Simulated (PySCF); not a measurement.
Timings for C8H16NP: WP04 and PBE0

C8H16NP (SMILES CC(C)(C)NP1C=CCC1) has 26 atoms, and is taken here as neutral and with spin multiplicity 1. An NMR calculation at the PBE0/pcSseg-1 level (257 basis functions) took 70 s in PySCF, on 1 thread of an Arm Neoverse V1.

Neighbour distances include: P–N 1.72 Å, C–P 1.83 to 1.87 Å, C–N 1.47 Å, C–C 1.34 to 1.53 Å. NMR calculations, run with PySCF 2.14.0 (with in-house routines). Settings: pcSseg-1 (257 functions); density fitting. Each run used 1 thread of an Arm Neoverse V1.

Method  Mean C shielding (ppm)  Mean H shielding (ppm)  HOMO–LUMO gap (eV)  Wall time  Notes
PBE0    120.8                   29.19                   6.17                70 s       continuum solvent, dimethylsulfoxide
WP04    107.9                   29.67                   5.18                71 s

No ratio is drawn from the two times, since the runs differ in settings.

Each time is the wall time of a single run on a shared host, where other jobs can slow it. The results hold for the settings shown, and need not be converged.
